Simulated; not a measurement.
# The cost of calculations on CH6AuNO

CH6AuNO has 10 atoms, and is taken here with a charge of +1 and with spin multiplicity 2. A run at the HSE06-D3(BJ)/def2-SVP level (104 basis functions) took 1.9 s, on 4 threads of an Intel Xeon Platinum 8488C (Sapphire Rapids). Every run below took under a minute.

Neighbour distances include: Au–O 1.95 Å, Au–N 2.07 Å, C–O 1.39 Å, N–H 1.01 to 1.02 Å. Single point, run with an electronic-structure code. Settings: def2-SVP (104 functions); unrestricted; core potential. HSE06-D3(BJ) took 1.9 s on 4 threads of an Intel Xeon Platinum 8488C (Sapphire Rapids). Result: energy −306.81629 hartree.

Another geometry was used too. Neighbour distances include: Au–O 1.87 Å, Au–N 1.99 Å, C–O 1.34 Å, N–H 0.97 Å. The geometry need not be a minimum. Single point with forces, computed with an electronic-structure code. Settings: def2-mTZVPP (133 functions); unrestricted; core potential. ωB97X took 10 s on 4 threads of an Intel Xeon Platinum 8488C (Sapphire Rapids). Result: energy −307.17625 hartree.

The HSE06-D3(BJ)/def2-SVP run was launched with `dft run in.yaml --threads 4 --pin off --events-out ev --progress --plain --max-ram 10444MiB`.

Times are wall-clock times, each measured once on a shared host, where other jobs can slow it. The program was a development build of December 2026, and later builds may differ in speed. Unless noted, its times include a search for a lower state from other starts. The results hold for the settings shown, and need not be converged.
